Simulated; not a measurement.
# C5H13N2: results and run times by method

C5H13N2 (SMILES NCCC1C[NH2+]C1) has 20 atoms, and is taken here with a charge of +1 and with spin multiplicity 1. A run at the r²SCAN-D4/def2-SVP level (163 basis functions) needed 3.6 s, on 2 threads of an Intel Xeon at 2.7 GHz. Every run below took under ten seconds.

Neighbour distances: C–N 1.47 to 1.48 Å, C–C 1.53 to 1.54 Å, N–H 1.02 to 1.15 Å, C–H 1.09 Å. Single points, run with an electronic-structure code. Each one ran with 2 threads of an Intel Xeon at 2.7 GHz.

| Method | Basis | Energy (hartree) | HOMO–LUMO gap (eV) | Wall time | Notes |
| --- | --- | --- | --- | --- | --- |
| r²SCAN-D4 | def2-SVP (163 functions) | −307.20207 | 7.97 | 3.6 s | no search from other starts |
| HF | STO-3G (48 functions) | −301.95952 | – | 0.59 s |  |

No ratio is drawn from the two times, since the runs differ in settings.

The r²SCAN-D4/def2-SVP run was launched with `dft run input.yaml --threads 2 --pin off --max-ram 5220MiB --events-out events.jsonl --progress --plain --runs-dir runs`.

Each time is the wall time of a single run on a shared host, where other jobs can slow it. The times of the program are those of a development build of December 2026. Unless noted, its times include a search for a lower state from other starts. The results hold for the settings shown, and need not be converged.
